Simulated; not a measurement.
# The cost of calculations on C5H5NO

C5H5NO (SMILES C=CC1OC1C#N) has 12 atoms, and is taken here as neutral and with spin multiplicity 1. A run at the CCSD(T)/def2-SVP level (123 basis functions) took 38 s, on 2 threads of an Intel Xeon at 2.5 GHz (Skylake/Cascade Lake). Every run below took under a minute.

Neighbour distances: C–O 1.42 to 1.43 Å, C–N 1.16 Å, C–C 1.34 to 1.49 Å, C–H 1.09 to 1.10 Å. Single points, run with an electronic-structure code. Hardware for each run: 2 threads of an Intel Xeon at 2.5 GHz (Skylake/Cascade Lake).

| Method | Basis | Energy (hartree) | Correlation energy (hartree) | Wall time | Notes |
| --- | --- | --- | --- | --- | --- |
| MP2 | def2-TZVPP (287 functions) | −322.81137 | −1.20953 | 27 s | 7 frozen orbitals |
| CCSD(T) | def2-SVP (123 functions) | −322.29918 | −1.06955 | 38 s | 7 frozen orbitals |

No ratio is drawn from the two times, since the runs differ in settings.

Another geometry was used too. Neighbour distances: C–O 1.39 to 1.40 Å, C–N 1.14 Å, C–C 1.32 to 1.49 Å, C–H 1.08 to 1.09 Å. Single point, run with an electronic-structure code. Settings: def2-SVP (123 functions); no search from other starts. r²SCAN-D4 took 4.8 s on 2 threads of an Intel Xeon at 2.5 GHz (Skylake/Cascade Lake). Result: energy −322.99337 hartree, HOMO–LUMO gap 5.43 eV.

The CCSD(T)/def2-SVP run was launched with `dft run input.yaml --threads 2 --pin off --max-ram 5220MiB --events-out events.jsonl --progress --plain --runs-dir runs`.

Times are wall-clock times, each measured once on a host shared with other jobs, which makes it rough. The times of the program are those of a development build of December 2026. Unless noted, its times include a search for a lower state from other starts. Results belong to these settings; their convergence is not shown here.
